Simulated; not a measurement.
The cost of calculations on C2H8GaN

C2H8GaN has 12 atoms, and is taken here as neutral and with spin multiplicity 1. A run at the CCSD(T)/def2-TZVPP level (253 basis functions) finished in 76 s, on 8 threads of an Arm Neoverse V2.

Neighbour distances include: Ga–N 2.13 Å, Ga–C 1.80 Å, C–N 1.47 Å, Ga–H 1.55 Å. The geometry need not be a minimum. Single points, computed with an electronic-structure code. Each one ran with 8 threads of an Arm Neoverse V2.

Method     Basis                       Energy (hartree)  Correlation energy (hartree)  HOMO–LUMO gap (eV)  Wall time  Notes
LDA        def2-TZVPP (253 functions)  −2056.37167       –                             –                   0.70 s
PBE-D4     def2-TZVPP (253 functions)  −2060.15830       –                             –                   1.1 s
B97M-V     def2-TZVPP (253 functions)  −2060.24984       –                             –                   4.0 s
r²SCAN-D4  def2-TZVPP (253 functions)  −2060.53576       –                             –                   2.0 s
HF         STO-3G (41 functions)       −2034.02279       –                             –                   0.10 s
B3LYP-D4   def2-TZVPP (253 functions)  −2060.70099       –                             –                   1.2 s
PBE0-D4    def2-TZVPP (253 functions)  −2060.21271       –                             4.56                1.4 s
ωB97M-V    def2-TZVPP (253 functions)  −2060.44179       –                             –                   3.8 s
PBE-QIDH   def2-TZVPP (253 functions)  −2059.85117       –                             –                   2.8 s      12 frozen orbitals
MP2        def2-QZVPP (500 functions)  −2059.22340       −1.10367                      –                   12 s       12 frozen orbitals
RPA@PBE    def2-TZVPP (253 functions)  −2059.34958       −1.33710                      –                   3.9 s      12 frozen orbitals
CCSD(T)    def2-TZVPP (253 functions)  −2058.95802       −0.88567                      –                   76 s       12 frozen orbitals

With matching settings and hardware, PBE-QIDH/def2-TZVPP took about 2.6 times as long as PBE-D4/def2-TZVPP, RPA@PBE/def2-TZVPP about 3.7 times and CCSD(T)/def2-TZVPP about 72 times. No ratio to PBE-D4/def2-TZVPP is drawn for MP2/def2-QZVPP, since the runs differ in settings.

The CCSD(T)/def2-TZVPP run was launched with:
    dft run in.yaml --threads 8 --pin off --events-out ev --progress --plain --max-ram 19148MiB

Each time is the wall time of a single run on a host shared with other jobs, which makes it rough. The times of the program are those of a development build of December 2026. Unless noted, its times include a search for a lower state from other starts. Results belong to these settings; their convergence is not shown here.
